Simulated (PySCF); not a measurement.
# CH6N2Si2: results and run times by method

CH6N2Si2 (SMILES N#C[SiH](N)[SiH3]) has 11 atoms, and is taken here as neutral and with spin multiplicity 1. A TDDFT calculation at the PBE0/def2-SVPD level (156 basis functions) needed 13 s in PySCF, on 1 thread of an Arm Neoverse V1. Every run below took under a minute.

Neighbour distances include: Si–Si 2.31 Å, Si–N 1.72 Å, Si–C 1.88 Å, C–N 1.15 Å. TDDFT calculations with polarisability, computed with PySCF 2.14.0 (with in-house routines). Settings: def2-SVPD (156 functions); density fitting.
- B97-D (6 singlets; Tamm–Dancoff): 12 s on 1 thread of an Arm Neoverse V2; lowest singlet excitation 4.99 eV, HOMO–LUMO gap 4.86 eV
- PBE0 (6 singlets and 2 triplets): 13 s on 1 thread of an Arm Neoverse V1; lowest singlet excitation 5.70 eV, HOMO–LUMO gap 7.03 eV

No ratio is drawn from the two times, since the runs differ in hardware and settings.

Times are wall-clock times, each measured once on a host shared with other jobs, which makes it rough. The results hold for the settings shown, and need not be converged.
